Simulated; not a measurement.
# The cost of calculations on CePd

The system is a crystal of composition CePd. A run at the r²SCAN level (2 atoms, 10×10×10 k mesh) finished in 6.2 min, on 2 threads of an Arm Neoverse V2.

Cell: 2 atoms, space group Pm-3m, edges of 3.584 Å, angles of 90°, 23.02 Å³ per atom. Single points with forces, stress and populations, run with an electronic-structure code. Settings: spin-polarised. Each one ran with 2 threads of an Arm Neoverse V2.
- PBE (plane waves to 420 eV with PAW; 6×6×6 mesh): 14 s; no gap, pressure −0.1 GPa, net moment 1.18 μB
- r²SCAN (plane waves to 500 eV with PAW; 10×10×10 mesh): 6.2 min; no gap, pressure 2.4 GPa, net moment 1.12 μB

No cost ratio is given, since the runs differ in settings.

The r²SCAN run was launched with `dft run input.yaml --threads 2 --pin off --max-ram 2662MiB --backend cpu --events-out ev --progress --plain --runs-dir out`.

Times are wall-clock times, each measured once on a shared host, where other jobs can slow it. The times of the program are those of a development build of December 2026. With spin, its times can include a search for a lower state. Some runs may not have reached the lowest state. The results hold for the settings shown, and need not be converged.
